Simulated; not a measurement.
# C5H3F2P at 3 levels of theory: results, times and hardware

C5H3F2P (SMILES Fc1ccpc(F)c1) has 11 atoms, and is taken here as neutral and with spin multiplicity 1. A run at the CCSD(T)/def2-SVP level (131 basis functions) needed 14 s, on 2 threads of an Intel Xeon 6975P-C (Granite Rapids). Every run below took under a minute.

Neighbour distances: C–P 1.75 to 1.77 Å, C–F 1.34 to 1.35 Å, C–C 1.40 Å, C–H 1.10 Å. Single points, run with an electronic-structure code. Hardware for each run: 2 threads of an Intel Xeon 6975P-C (Granite Rapids).
- MP2 (def2-TZVPP, 301 functions; 12 frozen orbitals): 17 s; energy −732.24711 hartree, correlation energy −1.41526 hartree
- CCSD(T) (def2-SVP, 131 functions; 12 frozen orbitals): 14 s; energy −731.45321 hartree, correlation energy −1.20195 hartree

No cost ratio is given, since the runs differ in settings.

Another geometry was used too. Neighbour distances: C–P 1.73 to 1.74 Å, C–F 1.35 Å, C–C 1.38 Å, C–H 1.08 Å. Single point, run with an electronic-structure code. Settings: def2-SVP (131 functions); no search from other starts. r²SCAN-D4 took 2.2 s on 2 threads of an Intel Xeon 6975P-C (Granite Rapids). Result: energy −732.73295 hartree, HOMO–LUMO gap 4.10 eV.

The CCSD(T)/def2-SVP run was launched with `dft run input.yaml --threads 2 --pin off --max-ram 5220MiB --events-out events.jsonl --progress --plain --runs-dir runs`.

Each time is the wall time of a single run on a shared host, where other jobs can slow it. The times of the program are those of a development build of December 2026. Unless noted, its times include a search for a lower state from other starts. Results belong to these settings; their convergence is not shown here.
